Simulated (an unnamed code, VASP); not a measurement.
# MoF6 at 2 levels of theory: results, times and hardware

The system is a crystal of composition MoF6. A relaxation of cell and atoms at the r²SCAN+rVV10 level (7 atoms, 6×6×6 k mesh) took 24 s in the unnamed code, on 4 threads of an Arm Neoverse V1.

Starting cell: 7 atoms, space group Pm-3m, edges of 4.943 Å, angles of 90°, 17.25 Å³ per atom. Relaxation of cell and atoms, computed with the unnamed code. Further output: fields on a grid. Settings: plane waves to 500 eV with PAW; a 6×6×6 k mesh; no spin polarisation. r²SCAN+rVV10 took 24 s on 4 threads of an Arm Neoverse V1. Result: relaxed volume 17.01 Å³/atom, no gap.

The cell is the same as at the start above. Single point with forces and stress, run with VASP 6.6.1. Settings: plane waves to 600 eV with PAW (F, Mo_sv); a 4×4×4 k mesh; no spin polarisation; PBEsol with 1 MPI rank on an AMD EPYC (Zen 5). Result: no gap, pressure −0.3 GPa, largest force 0.062 eV/Å.

The r²SCAN+rVV10 run was launched with `dft run input.yaml --threads 4 --pin off --max-ram 4608MiB --backend cpu --events-out ev --progress --plain --runs-dir out`.

Each time is the wall time of a single run on a shared host, where other jobs can slow it. The unnamed code was a development build of December 2026, and later builds may differ in speed. Results belong to these settings; their convergence is not shown here.
